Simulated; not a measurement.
# The cost of calculations on SiH3OCl3

SiH3OCl3 has 8 atoms, and is taken here as neutral and with spin multiplicity 1. A run at the CCSD(T)/def2-TZVPP level (241 basis functions) took 69 s, on 8 threads of an Arm Neoverse V1. Every run below took under five minutes.

Neighbour distances: Si–Cl 2.04 Å, Si–H 1.46 Å, O–H 0.96 Å. No bond of normal length joins SiHCl3 and H2O, which come within 2.71 Å. The geometry need not be a minimum. Single points, computed with an electronic-structure code. Hardware for each run: 8 threads of an Arm Neoverse V1.

| Method | Basis | Energy (hartree) | Correlation energy (hartree) | HOMO–LUMO gap (eV) | Wall time | Notes |
| --- | --- | --- | --- | --- | --- | --- |
| BLYP-D4 | def2-TZVPP (241 functions) | −1747.35597 | – | – | 1.1 s |  |
| PBE-D4 | def2-TZVPP (241 functions) | −1746.58171 | – | – | 1.1 s |  |
| B97M-V | def2-TZVPP (241 functions) | −1746.91640 | – | – | 4.6 s |  |
| r²SCAN-D4 | def2-TZVPP (241 functions) | −1747.22025 | – | – | 2.4 s |  |
| HF | STO-3G (44 functions) | −1725.04824 | – | – | 0.10 s |  |
| B3LYP-D4 | def2-TZVPP (241 functions) | −1747.44782 | – | – | 1.7 s |  |
| PBE0-D4 | def2-TZVPP (241 functions) | −1746.72181 | – | 9.22 | 2.1 s |  |
| ωB97M-V | def2-TZVPP (241 functions) | −1747.26084 | – | – | 4.8 s |  |
| B2PLYP | def2-TZVPP (241 functions) | −1746.81212 | – | – | 2.8 s | 21 frozen orbitals |
| MP2 | def2-QZVPP (427 functions) | −1745.37937 | −1.03831 | – | 9.0 s | 21 frozen orbitals |
| RPA@PBE | def2-TZVPP (241 functions) | −1745.76415 | −1.53599 | – | 2.7 s | 21 frozen orbitals |
| CCSD(T) | def2-TZVPP (241 functions) | −1745.33426 | −1.04422 | – | 69 s | 21 frozen orbitals |

On like hardware and at like settings, B2PLYP/def2-TZVPP took about 2.4 times as long as PBE-D4/def2-TZVPP, RPA@PBE/def2-TZVPP about 2.4 times and CCSD(T)/def2-TZVPP about 60 times. No ratio to PBE-D4/def2-TZVPP is drawn for MP2/def2-QZVPP, since the runs differ in settings.

The CCSD(T)/def2-TZVPP run was launched with `dft run in.yaml --threads 8 --pin off --events-out ev --progress --plain --max-ram 19148MiB`.

Each time is the wall time of a single run on a shared host, where other jobs can slow it. The program was a development build of December 2026, and later builds may differ in speed. Unless noted, its times include a search for a lower state from other starts. The results hold for the settings shown, and need not be converged.
